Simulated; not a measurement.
What PBE and PBE0 cost for C2H8N2Si

C2H8N2Si (SMILES NC1NC[SiH2]1) has 13 atoms, and is taken here as neutral and with spin multiplicity 1. A geometry optimisation at the PBE0-D4/STO-3G level (37 basis functions) took 62 s, on 1 thread of an Intel Xeon Platinum 8259CL (Cascade Lake). Every run below took under five minutes.

Neighbour distances at the start include: Si–C 1.91 Å, C–N 1.40 to 1.58 Å, Si–H 1.49 to 1.52 Å, N–H 1.05 to 1.06 Å. Geometry optimisations, computed with an electronic-structure code.

Method   Basis                       Energy (hartree)  Dipole (D)  Wall time  Hardware
PBE      def2-mTZVP (122 functions)  −479.63733        1.24        20 s       2 threads, Arm Neoverse V2
PBE0-D4  STO-3G (37 functions)       −473.93047        1.50        62 s       1 thread, Intel Xeon Platinum 8259CL (Cascade Lake)

No ratio is drawn from the two times, since the runs differ in hardware and settings.

The PBE0-D4/STO-3G run was launched with:
    dft run input.yaml --threads 1 --pin off --max-ram 2048MiB --backend cpu --events-out ev --progress --plain --runs-dir out

Times are wall-clock times, each measured once on a host shared with other jobs, which makes it rough. The program was a development build of December 2026, and later builds may differ in speed. Unless noted, its times include a search for a lower state from other starts. Results belong to these settings; their convergence is not shown here.
